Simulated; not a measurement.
# C3H9NSi at 8 levels of theory: results, times and hardware

C3H9NSi (SMILES C=C([SiH3])NC) has 14 atoms, and is taken here as neutral and with spin multiplicity 1. A run at the CCSD(T)/def2-TZVPP level (292 basis functions) took 4.8 min, on 4 threads of an Arm Neoverse V1. Every run below took under five minutes.

Neighbour distances include: Si–C 1.88 Å, C–N 1.38 to 1.44 Å, C–C 1.34 Å, Si–H 1.48 to 1.49 Å. Single points, computed with an electronic-structure code. Each run used 4 threads of an Arm Neoverse V1.

| Method | Basis | Energy (hartree) | Correlation energy (hartree) | HOMO–LUMO gap (eV) | Dipole (D) | Wall time | Notes |
| --- | --- | --- | --- | --- | --- | --- | --- |
| PBE-D4 | def2-TZVPP (292 functions) | −463.64218 | – | 4.11 | 1.75 | 3.1 s | also forces |
| r²SCAN-D4 | def2-TZVPP (292 functions) | −463.88715 | – | 4.49 | 1.75 | 6.0 s | also forces |
| B3LYP-D4 | def2-TZVPP (292 functions) | −464.06828 | – | 5.74 | 1.67 | 6.5 s | also forces |
| PBE0-D4 | def2-TZVPP (292 functions) | −463.69167 | – | 6.16 | – | 3.7 s |  |
| ωB97X-V | def2-TZVPP (292 functions) | −463.92086 | – | 10.57 | – | 10 s |  |
| B2PLYP | def2-TZVPP (292 functions) | −463.73843 | – | – | – | 7.5 s | 9 frozen orbitals |
| MP2 | def2-QZVPP (568 functions) | −463.18126 | −0.89841 | – | – | 37 s | 9 frozen orbitals |
| CCSD(T) | def2-TZVPP (292 functions) | −463.19942 | −0.93379 | – | – | 4.8 min | 9 frozen orbitals |

At the same numerical settings on the same kind of machine, r²SCAN-D4/def2-TZVPP took about 1.9 times as long as PBE-D4/def2-TZVPP, and B3LYP-D4/def2-TZVPP about 2.1 times. No ratio to PBE-D4/def2-TZVPP is drawn for the other higher levels, since the runs differ in settings.

The CCSD(T)/def2-TZVPP run was launched with `dft run in.yaml --threads 4 --pin off --events-out ev --progress --plain --max-ram 10444MiB`.

Times are wall-clock times, each measured once on a host shared with other jobs, which makes it rough. The program was a development build of December 2026, and later builds may differ in speed. Unless noted, its times include a search for a lower state from other starts. The results hold for the settings shown, and need not be converged.
